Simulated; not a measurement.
# CaRh4Cu3O12 at 2 levels of theory: results, times and hardware

The system is a crystal of composition CaRh4Cu3O12. A run at the r²SCAN level (20 atoms, 7×7×7 k mesh) needed 2.0 min, on 2 threads of an Arm Neoverse N1.

Cell: 20 atoms, space group Im-3, edges of 6.402 Å, angles of 109.5°, 10.10 Å³ per atom. Single points with forces, stress, populations and field gradients, run with an electronic-structure code. Settings: a 7×7×7 k mesh. Each run used 2 threads of an Arm Neoverse N1.
- PBE+SOC (plane waves to 420 eV with fully relativistic PAW; noncollinear spin; also fields on a grid): 13 min; no gap, pressure 6.7 GPa, largest force 0.021 eV/Å
- r²SCAN (plane waves to 500 eV with PAW; no spin polarisation): 2.0 min; no gap, pressure −0.6 GPa, largest force 0.250 eV/Å

No ratio is drawn from the two times, since the runs differ in settings.

The r²SCAN run was launched with `dft run input.yaml --threads 2 --pin off --max-ram 5120MiB --backend cpu --events-out ev --progress --plain --runs-dir out`.

Times are wall-clock times, each measured once on a shared host, where other jobs can slow it. The program was a development build of December 2026, and later builds may differ in speed. With spin, its times can include a search for a lower state. Results belong to these settings; their convergence is not shown here.
